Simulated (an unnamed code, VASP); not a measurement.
# What PBE0 cost for LaRe2

The system is a crystal of composition LaRe2. A run at the PBE0 level (6 atoms, 2×2×2 k mesh) needed 10 min in VASP, with 1 MPI rank on an Intel Xeon 6975P-C (Granite Rapids).

Cell: 6 atoms, space group Fd-3m, edges of 5.494 Å, angles of 60°, 19.54 Å³ per atom. Single point, run with VASP 6.6.1. Settings: plane waves to 520 eV with PAW (La, Re); a 2×2×2 k mesh; no spin polarisation. PBE0 took 10 min with 1 MPI rank on an Intel Xeon 6975P-C (Granite Rapids). Result: no gap, pressure −3.3 GPa.

The time of PBE0 includes a first step with PBE, which took 46 s.

Another cell: 6 atoms, space group Fd-3m, edges of 6.113 Å, angles of 60°, 26.92 Å³ per atom. Single point with forces, stress, bands on a path, DOS, Bader charges, populations and fields on a grid, computed with the unnamed code. Settings: plane waves to 500 eV with fully relativistic PAW; a 5×5×5 k mesh; noncollinear spin; started from an earlier run; r²SCAN+SOC. Result: no gap, pressure −28.0 GPa.

Each step of the PBE0 run was launched with `mpirun -np 1 vasp_std > vasp.out`.

Times are wall-clock times, each measured once on a shared host, where other jobs can slow it. The 2×2×2 mesh is coarse, and a denser one would cost more. The results hold for the settings shown, and need not be converged.
